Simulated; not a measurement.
# Li64GeO31: results and run times by method

The system is a supercell of composition Li64GeO31 with a charge of −1 per cell. A run at the HSE06 level (96 atoms, 1×1×1 shifted k mesh) finished in 25 s, on one NVIDIA GB200 GPU and 8 threads of an Arm Neoverse V2.

Cell: 96 atoms, edges of 9.160 Å, angles of 90°, 8.01 Å³ per atom. Single points with forces, populations and analysis of states, run with an electronic-structure code. Settings: a 1×1×1 shifted k mesh; spin-polarised; symmetry off. Hardware for each run: one NVIDIA GB200 GPU and 8 threads of an Arm Neoverse V2.
- r²SCAN (plane waves to 500 eV with PAW): 6.2 s; gap 0.82 eV, largest force 0.069 eV/Å, net moment 1.00 μB
- HSE06 (plane waves to 420 eV with PAW): 25 s; gap 1.44 eV, largest force 0.066 eV/Å, net moment 1.00 μB

No ratio is drawn from the two times, since the runs differ in settings.

The HSE06 run was launched with `dft run in.yaml --threads 8 --pin off --max-ram 118750MiB --runs-dir r --events-out ev --progress --plain --backend cuda --devices 0, --max-vram 170GiB`.

Each time is the wall time of a single run on a shared host, where other jobs can slow it. Other jobs may have used the GPU too. The times of the program are those of a development build of December 2026. With spin, its times can include a search for a lower state. Gaps lie between the cell's highest filled and lowest empty level on the k mesh. Results belong to these settings; their convergence is not shown here.
